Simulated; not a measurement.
# The cost of calculations on Mg2H

Mg2H has 3 atoms, and is taken here with a charge of +1 and with spin multiplicity 1. A run at the CCSD(T)/def2-QZVPP level (156 basis functions) finished in 4.7 s, on 1 thread of an Arm Neoverse V2. Every run below took under a minute.

Neighbour distances: Mg–Mg 3.05 Å, Mg–H 1.74 Å. Single points, run with an electronic-structure code. Settings: def2-QZVPP (156 functions). Each one ran with 1 thread of an Arm Neoverse V2.

| Method | Energy (hartree) | Correlation energy (hartree) | Wall time | Notes |
| --- | --- | --- | --- | --- |
| BLYP | −400.52654 | – | 5.5 s | unrestricted |
| PBE | −400.25849 | – | 3.4 s | unrestricted |
| B97M-V | −400.42439 | – | 9.5 s | unrestricted |
| r²SCAN | −400.44642 | – | 7.0 s | unrestricted |
| HF | −399.57888 | – | 7.0 s | unrestricted |
| B3LYP | −400.55285 | – | 6.5 s | unrestricted |
| PBE0 | −400.29352 | – | 3.9 s | unrestricted |
| ωB97M-V | −400.47758 | – | 12 s | unrestricted |
| B2PLYP | −400.27932 | – | 11 s | 10 frozen orbitals; unrestricted |
| CCSD(T) | −399.65333 | −0.07495 | 4.7 s | 10 frozen orbitals |

No ratio to PBE is drawn for the higher levels, because of different settings or searches for a lower state. ⟨S²⟩ of the unrestricted determinant reaches 0.18, against 0.00 for a pure spin state.

The CCSD(T) run was launched with `dft run in.yaml --threads 1 --pin off --events-out ev --progress --plain --max-ram 2393MiB`.

Times are wall-clock times, each measured once on a host shared with other jobs, which makes it rough. The times of the program are those of a development build of December 2026. Unless noted, its times include a search for a lower state from other starts. The results hold for the settings shown, and need not be converged.
